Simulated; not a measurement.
# CH7NOSi: results and run times by method

CH7NOSi has 11 atoms, and is taken here as neutral and with spin multiplicity 1. A run at the CCSD(T)/def2-TZVPP level (233 basis functions) took 64 s, on 4 threads of an Arm Neoverse V2.

Neighbour distances include: Si–O 1.69 Å, Si–N 2.23 Å, Si–C 1.81 Å, C–O 1.47 Å. The geometry need not be a minimum. Single points, run with an electronic-structure code. Hardware for each run: 4 threads of an Arm Neoverse V2.

| Method | Basis | Energy (hartree) | Correlation energy (hartree) | HOMO–LUMO gap (eV) | Wall time | Notes |
| --- | --- | --- | --- | --- | --- | --- |
| LDA | def2-TZVPP (233 functions) | −459.30180 | – | – | 0.80 s |  |
| PBE-D4 | def2-TZVPP (233 functions) | −461.50390 | – | – | 1.2 s |  |
| B97M-V | def2-TZVPP (233 functions) | −461.74647 | – | – | 5.5 s |  |
| r²SCAN-D4 | def2-TZVPP (233 functions) | −461.73435 | – | – | 2.5 s |  |
| HF | STO-3G (31 functions) | −454.58048 | – | – | 0.10 s |  |
| B3LYP-D4 | def2-TZVPP (233 functions) | −461.89090 | – | – | 1.6 s |  |
| PBE0-D4 | def2-TZVPP (233 functions) | −461.54019 | – | 6.38 | 1.6 s |  |
| ωB97M-V | def2-TZVPP (233 functions) | −461.75724 | – | – | 5.0 s |  |
| B2PLYP | def2-TZVPP (233 functions) | −461.59876 | – | – | 3.0 s | 8 frozen orbitals |
| MP2 | def2-QZVPP (451 functions) | −461.09084 | −0.82743 | – | 13 s | 8 frozen orbitals |
| RPA@PBE | def2-TZVPP (233 functions) | −461.46424 | −1.27047 | – | 3.1 s | 8 frozen orbitals |
| CCSD(T) | def2-TZVPP (233 functions) | −461.08326 | −0.83775 | – | 64 s | 8 frozen orbitals |

With matching settings and hardware, B2PLYP/def2-TZVPP took about 2.4 times as long as PBE-D4/def2-TZVPP, RPA@PBE/def2-TZVPP about 2.4 times and CCSD(T)/def2-TZVPP about 51 times. No ratio to PBE-D4/def2-TZVPP is drawn for MP2/def2-QZVPP, since the runs differ in settings.

The CCSD(T)/def2-TZVPP run was launched with `dft run in.yaml --threads 4 --pin off --events-out ev --progress --plain --max-ram 9574MiB`.

Times are wall-clock times, each measured once on a host shared with other jobs, which makes it rough. The times of the program are those of a development build of December 2026. Unless noted, its times include a search for a lower state from other starts. Results belong to these settings; their convergence is not shown here.
